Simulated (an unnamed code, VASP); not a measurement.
# Ca3SbP: PBEsol and r²SCAN

The system is a crystal of composition Ca3SbP. A relaxation of cell and atoms at the r²SCAN+rVV10 level (10 atoms, 4×4×4 k mesh) finished in 86 s in the unnamed code, on 4 threads of an AMD EPYC (Zen 3).

Starting cell: 10 atoms, space group I4/mcm, edges of 7.532 Å, angles of 121°, 121° and 88.3°, 29.76 Å³ per atom. Relaxation of cell and atoms, run with the unnamed code. Settings: plane waves to 500 eV with PAW; a 4×4×4 k mesh; no spin polarisation. r²SCAN+rVV10 took 86 s on 4 threads of an AMD EPYC (Zen 3). Result: relaxed volume 30.36 Å³/atom, gap 1.23 eV.

The cell is the same as at the start above. Single point with forces and stress, run with VASP 6.6.1. Settings: plane waves to 500 eV with PAW (Ca_sv, P, Sb); a 4×4×4 k mesh; no spin polarisation; PBEsol. Result: gap 0.83 eV, pressure 0.1 GPa.

The r²SCAN+rVV10 run was launched with `dft run input.yaml --threads 4 --pin off --max-ram 4608MiB --backend cpu --events-out ev --progress --plain --runs-dir out`.

Times are wall-clock times, each measured once on a shared host, where other jobs can slow it. The unnamed code was a development build of December 2026, and later builds may differ in speed. Gaps are read on the k mesh, which can miss the band edges. The results hold for the settings shown, and need not be converged.
